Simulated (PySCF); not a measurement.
# The cost of calculations on C5H7F3Si

C5H7F3Si (SMILES FC(F)(F)C=CC=C[SiH3]) has 16 atoms, and is taken here as neutral and with spin multiplicity 1. A run at the PBE0/pcseg-1 level (165 basis functions) finished in 13 s in PySCF, on 1 thread of an Arm Neoverse V1.

Neighbour distances include: Si–C 1.88 Å, C–F 1.34 to 1.35 Å, C–C 1.34 to 1.49 Å, Si–H 1.46 to 1.47 Å. NMR calculation, run with PySCF 2.14.0 (with in-house routines). Settings: pcSseg-1 (195 functions); density fitting; continuum solvent, acetone. WP04 took 33 s on 1 thread of an Arm Neoverse V1. Result: mean C shielding 33.7 ppm, mean H shielding 26.68 ppm, HOMO–LUMO gap 4.63 eV.

The geometry is the same as above. Single point, run with PySCF 2.14.0 (with in-house routines). Settings: pcseg-1 (165 functions); density fitting; continuum solvent, methanol. PBE0 took 13 s on 1 thread of an Arm Neoverse V1. Result: energy −782.97961 hartree, HOMO–LUMO gap 5.58 eV, dipole 3.34 D.

Times are wall-clock times, each measured once on a host shared with other jobs, which makes it rough. The results hold for the settings shown, and need not be converged.
